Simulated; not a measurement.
# C2H6O2S: results and run times by method

C2H6O2S (SMILES CSC(O)O) has 11 atoms, and is taken here as neutral and with spin multiplicity 1. A run at the CCSD(T)/def2-TZVPP level (250 basis functions) took 2.9 min, on 4 threads of an Arm Neoverse V1.

Neighbour distances: C–S 1.80 to 1.81 Å, C–O 1.39 Å, O–H 0.96 to 0.97 Å, C–H 1.09 to 1.10 Å. Single points, computed with an electronic-structure code. Each run used 4 threads of an Arm Neoverse V1.

| Method | Basis | Energy (hartree) | Correlation energy (hartree) | HOMO–LUMO gap (eV) | Dipole (D) | Wall time | Notes |
| --- | --- | --- | --- | --- | --- | --- | --- |
| PBE-D4 | def2-TZVPP (250 functions) | −628.14187 | – | 5.02 | 1.70 | 2.4 s | also forces |
| r²SCAN-D4 | def2-TZVPP (250 functions) | −628.42185 | – | 5.62 | 1.78 | 4.5 s | also forces |
| PBE0-D4 | def2-TZVPP (250 functions) | −628.18225 | – | 7.25 | – | 2.7 s |  |
| ωB97M-V | def2-TZVPP (250 functions) | −628.46079 | – | 11.26 | 1.72 | 10 s | also forces |
| ωB97X-V | def2-TZVPP (250 functions) | −628.43581 | – | 11.75 | – | 7.0 s |  |
| B2PLYP | def2-TZVPP (250 functions) | −628.26950 | – | – | – | 5.5 s | 9 frozen orbitals |
| MP2 | def2-QZVPP (478 functions) | −627.68968 | −1.08222 | – | – | 22 s | 9 frozen orbitals |
| CCSD(T) | def2-TZVPP (250 functions) | −627.66866 | −1.08334 | – | – | 2.9 min | 9 frozen orbitals |

With matching settings and hardware, r²SCAN-D4/def2-TZVPP took about 1.9 times as long as PBE-D4/def2-TZVPP, and ωB97M-V/def2-TZVPP about 4.2 times. No ratio to PBE-D4/def2-TZVPP is drawn for the other higher levels, since the runs differ in settings.

The CCSD(T)/def2-TZVPP run was launched with `dft run in.yaml --threads 4 --pin off --events-out ev --progress --plain --max-ram 10444MiB`.

Times are wall-clock times, each measured once on a shared host, where other jobs can slow it. The times of the program are those of a development build of December 2026. Unless noted, its times include a search for a lower state from other starts. Results belong to these settings; their convergence is not shown here.
